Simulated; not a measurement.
# MgPd2Zn: results and run times by method

The system is a crystal of composition MgPd2Zn. A relaxation of cell and atoms at the r²SCAN level (4 atoms, 14×14×14 k mesh) finished in 3.3 min, on 1 thread of an Arm Neoverse V1. Every run below took under five minutes.

Starting cell: 4 atoms, space group Fm-3m, edges of 4.414 Å, angles of 60°, 15.20 Å³ per atom. Relaxations of cell and atoms, computed with an electronic-structure code. Settings: a 14×14×14 k mesh; no spin polarisation.
- PBE (plane waves to 420 eV with PAW): 68 s on 1 thread of an Intel Xeon at 2.5 GHz (Skylake/Cascade Lake); relaxed volume 15.17 Å³/atom, no gap
- r²SCAN (plane waves to 500 eV with PAW): 3.3 min on 1 thread of an Arm Neoverse V1; relaxed volume 14.67 Å³/atom, no gap

No cost ratio is given, since the runs differ in hardware and settings.

The r²SCAN run was launched with `dft run input.yaml --threads 1 --pin off --max-ram 2560MiB --backend cpu --events-out ev --progress --plain --runs-dir out`.

Each time is the wall time of a single run on a shared host, where other jobs can slow it. The program was a development build of December 2026, and later builds may differ in speed. Results belong to these settings; their convergence is not shown here.
